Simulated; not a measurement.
# What HF and r²SCAN cost for CH4F2NSi

CH4F2NSi (SMILES FC[NH+]=[SiH]F) has 9 atoms, and is taken here with a charge of +1 and with spin multiplicity 1. A run at the r²SCAN-D4/def2-SVP level (94 basis functions) needed 2.1 s, on 1 thread of an Intel Xeon Platinum 8488C (Sapphire Rapids).

Neighbour distances include: Si–F 1.57 Å, Si–N 1.67 Å, C–F 1.36 Å, C–N 1.46 Å. Single points, computed with an electronic-structure code. Each one ran with 1 thread of an Intel Xeon Platinum 8488C (Sapphire Rapids).
- r²SCAN-D4 (def2-SVP, 94 functions; no search from other starts): 2.1 s; energy −583.72101 hartree, HOMO–LUMO gap 4.78 eV
- HF (STO-3G, 33 functions): 0.22 s; energy −574.98448 hartree

No cost ratio is given, since the runs differ in settings.

The r²SCAN-D4/def2-SVP run was launched with `dft run input.yaml --threads 1 --pin off --max-ram 2610MiB --events-out events.jsonl --progress --plain --runs-dir runs`.

Each time is the wall time of a single run on a shared host, where other jobs can slow it. The times of the program are those of a development build of December 2026. Unless noted, its times include a search for a lower state from other starts. Results belong to these settings; their convergence is not shown here.
